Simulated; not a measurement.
# How long does PBE0 take for C4H16Sn4?

C4H16Sn4 has 24 atoms, and is taken here with a charge of +1 and with spin multiplicity 2. A run at the PBE0-D4/def2-SVP level (240 basis functions) finished in 23 s, on 4 threads of an Intel Xeon 6975P-C (Granite Rapids). Every run below took under a minute.

Neighbour distances: Sn–C 2.17 to 2.18 Å, Sn–H 1.74 Å, C–H 1.11 Å. Single points, computed with an electronic-structure code. Settings: def2-SVP (240 functions); unrestricted; no search from other starts; core potential. Hardware for each run: 4 threads of an Intel Xeon 6975P-C (Granite Rapids).
- PBE-D4 (started from an earlier run): 6.5 s; energy −1018.47669 hartree
- PBE0-D4: 23 s; energy −1018.54171 hartree
- r²SCANh-D4 (started from an earlier run): 21 s; energy −1018.87211 hartree

No ratio to PBE-D4 is drawn for PBE0-D4 or r²SCANh-D4, because of different settings or a start from an earlier run.

The PBE0-D4 run was launched with `dft run in.yaml --threads 4 --pin off --events-out ev --progress --plain --max-ram 6963MiB`.

Each time is the wall time of a single run on a host shared with other jobs, which makes it rough. The program was a development build of December 2026, and later builds may differ in speed. Results belong to these settings; their convergence is not shown here.
